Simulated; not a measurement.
# The cost of calculations on AlSi2HBrCl

AlSi2HBrCl (SMILES [Cl][Al-]1([Br])[Si+]=[SiH]1) has 6 atoms, and is taken here as neutral and with spin multiplicity 1. A run at the CCSD(T)/def2-SVP level (109 basis functions) took 6.6 s, on 2 threads of an Intel Xeon Platinum 8375C (Ice Lake). Every run below took under a minute.

Neighbour distances include: Al–Br 2.30 Å, Al–Cl 2.11 Å, Si–Si 2.11 Å, Al–Si 2.48 to 2.61 Å. Single points, computed with an electronic-structure code. Each one ran with 2 threads of an Intel Xeon Platinum 8375C (Ice Lake).
- PBE0 (def2-TZVPD, 241 functions; also forces): 13 s; energy −3855.68464 hartree, HOMO–LUMO gap 3.74 eV, dipole 2.87 D
- MP2 (def2-TZVPP, 230 functions; 29 frozen orbitals): 7.2 s; energy −3853.13789 hartree, correlation energy −0.76054 hartree
- CCSD(T) (def2-SVP, 109 functions; 29 frozen orbitals): 6.6 s; energy −3852.28272 hartree, correlation energy −0.66373 hartree

No ratio to PBE0/def2-TZVPD is drawn for MP2/def2-TZVPP or CCSD(T)/def2-SVP, since the runs differ in settings.

Another geometry was used too. Neighbour distances include: Al–Br 2.34 Å, Al–Cl 2.08 Å, Si–Si 2.19 Å, Al–Si 2.44 to 2.58 Å. Single point, run with an electronic-structure code. Settings: def2-SVP (109 functions); no search from other starts. r²SCAN-D4 took 1.6 s on 2 threads of an Intel Xeon Platinum 8375C (Ice Lake). Result: energy −3855.61983 hartree, HOMO–LUMO gap 2.40 eV.

The CCSD(T)/def2-SVP run was launched with `dft run input.yaml --threads 2 --pin off --max-ram 4350MiB --events-out events.jsonl --progress --plain --runs-dir runs`.

Times are wall-clock times, each measured once on a shared host, where other jobs can slow it. The times of the program are those of a development build of December 2026. Unless noted, its times include a search for a lower state from other starts. The results hold for the settings shown, and need not be converged.
